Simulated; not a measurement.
C5H6ClN: results and run times by method

C5H6ClN (SMILES Cn1ccc(Cl)c1) has 13 atoms, and is taken here as neutral and with spin multiplicity 3, which need not be its ground state. A run at the PBE0/def2-SVPD level (195 basis functions) finished in 13 s, on 4 threads of an Arm Neoverse V1. Every run below took under a minute.

Neighbour distances: C–Cl 1.73 Å, C–N 1.37 to 1.45 Å, C–C 1.39 to 1.42 Å, C–H 1.09 to 1.10 Å. Single point, computed with an electronic-structure code. Settings: def2-SVPD (195 functions); unrestricted. PBE0 took 13 s on 4 threads of an Arm Neoverse V1. Result: energy −708.18147 hartree.

Another geometry was used too. Neighbour distances: C–Cl 1.72 Å, C–N 1.36 to 1.44 Å, C–C 1.37 to 1.41 Å, C–H 1.07 to 1.09 Å. Single point, run with an electronic-structure code. Settings: def2-SVP (132 functions); unrestricted; no search from other starts. r²SCAN-D4 took 4.5 s on 4 threads of an Arm Neoverse V1. Result: energy −708.42133 hartree.

The PBE0/def2-SVPD run was launched with:
    dft run input.yaml --threads 4 --pin off --max-ram 7830MiB --events-out events.jsonl --progress --plain --runs-dir runs

Each time is the wall time of a single run on a host shared with other jobs, which makes it rough. The program was a development build of December 2026, and later builds may differ in speed. Unless noted, its times include a search for a lower state from other starts. The results hold for the settings shown, and need not be converged.
